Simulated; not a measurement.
CGeLiS: results and run times by method

CGeLiS (SMILES [Li-]1[S+]2[C]=[Ge]12) has 4 atoms, and is taken here as neutral and with spin multiplicity 2. A run at the CCSD(T)/def2-SVP level (73 basis functions) took 88 s, on 1 thread of an AMD EPYC (Zen 3). Every run below took under five minutes.

Neighbour distances include: Ge–S 2.44 Å, Ge–C 1.97 Å, Li–Ge 2.58 Å, C–S 1.76 Å. Single points, run with an electronic-structure code. Settings: unrestricted. Each run used 1 thread of an AMD EPYC (Zen 3).

Method   Basis                       Energy (hartree)  Correlation energy (hartree)  Wall time  Notes
MP2      def2-TZVPP (140 functions)  −2518.70790       −0.54161                      2.1 min    15 frozen orbitals
CCSD(T)  def2-SVP (73 functions)     −2518.18361       −0.47195                      88 s       15 frozen orbitals

No ratio is drawn from the two times, since the runs differ in settings. ⟨S²⟩ of the unrestricted determinant reaches 1.66, against 0.75 for a pure spin state. The T1 diagnostic reaches 0.048, so coupled cluster is less dependable here than usual. A busy host probably lengthened the run of CCSD(T)/def2-SVP.

Another geometry was used too. Neighbour distances include: Ge–S 2.38 Å, Ge–C 1.89 Å, Li–Ge 2.52 Å, C–S 1.75 Å. Single point, run with an electronic-structure code. Settings: def2-SVP (73 functions); unrestricted; no search from other starts. r²SCAN-D4 took 25 s on 1 thread of an AMD EPYC (Zen 3). Result: energy −2520.25804 hartree.

A busy host probably lengthened the run of r²SCAN-D4.

The CCSD(T)/def2-SVP run was launched with:
    dft run input.yaml --threads 1 --pin off --max-ram 2610MiB --events-out events.jsonl --progress --plain --runs-dir runs

Each time is the wall time of a single run on a shared host, where other jobs can slow it. The program was a development build of December 2026, and later builds may differ in speed. Unless noted, its times include a search for a lower state from other starts. The results hold for the settings shown, and need not be converged.
